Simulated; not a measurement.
# C11H12Ru: results and run times by method

C11H12Ru has 24 atoms, and is taken here as neutral and with spin multiplicity 3, which need not be its ground state. A run at the CCSD(T)/def2-SVP level (245 basis functions) needed 64 s, on one NVIDIA H100 GPU and 2 threads of an AMD EPYC 7R13 (Zen 3), building on an earlier run.

Neighbour distances: Ru–C 2.13 to 2.55 Å, C–C 1.43 to 1.54 Å, C–H 1.10 to 1.12 Å. Single points, computed with an electronic-structure code. Settings: unrestricted; no search from other starts; core potential; started from an earlier run. Each run used one NVIDIA H100 GPU and 2 threads of an AMD EPYC 7R13 (Zen 3).

| Method | Basis | Energy (hartree) | Correlation energy (hartree) | Wall time | Notes |
| --- | --- | --- | --- | --- | --- |
| BLYP-D4 | def2-TZVP (453 functions) | −521.22713 | – | 7.0 s | density fitting |
| PBE-D4 | def2-TZVP (453 functions) | −520.91357 | – | 7.5 s | density fitting |
| r²SCAN-D4 | def2-TZVP (453 functions) | −521.21657 | – | 10 s | density fitting |
| B3LYP-D4 | def2-TZVP (453 functions) | −521.47042 | – | 7.0 s | density fitting |
| LC-ωPBE | def2-TZVP (453 functions) | −521.10539 | – | 12 s | density fitting |
| PBE0-D4 | def2-TZVP (453 functions) | −520.90554 | – | 9.0 s | density fitting |
| MP2 | def2-TZVP (453 functions) | −519.98479 | −2.29174 | 4.8 s | 11 frozen orbitals |
| RPA@PBE | def2-TZVP (453 functions) | −521.06135 | −3.52886 | 7.5 s | 11 frozen orbitals |
| CCSD(T) | def2-SVP (245 functions) | −519.26714 | −2.05192 | 64 s | 11 frozen orbitals |

No ratio to PBE-D4/def2-TZVP is drawn for the higher levels, because of different settings or a start from an earlier run. ⟨S²⟩ of the unrestricted determinant reaches 2.45, against 2.00 for a pure spin state.

The CCSD(T)/def2-SVP run was launched with `dft run in.yaml --threads 2 --pin off --events-out ev --progress --plain --max-ram 22528MiB --backend cuda --devices 0, --max-vram 18GiB`.

Each time is the wall time of a single run on a shared host, where other jobs can slow it. Other jobs may have used the GPU too. The program was a development build of December 2026, and later builds may differ in speed. Results belong to these settings; their convergence is not shown here.
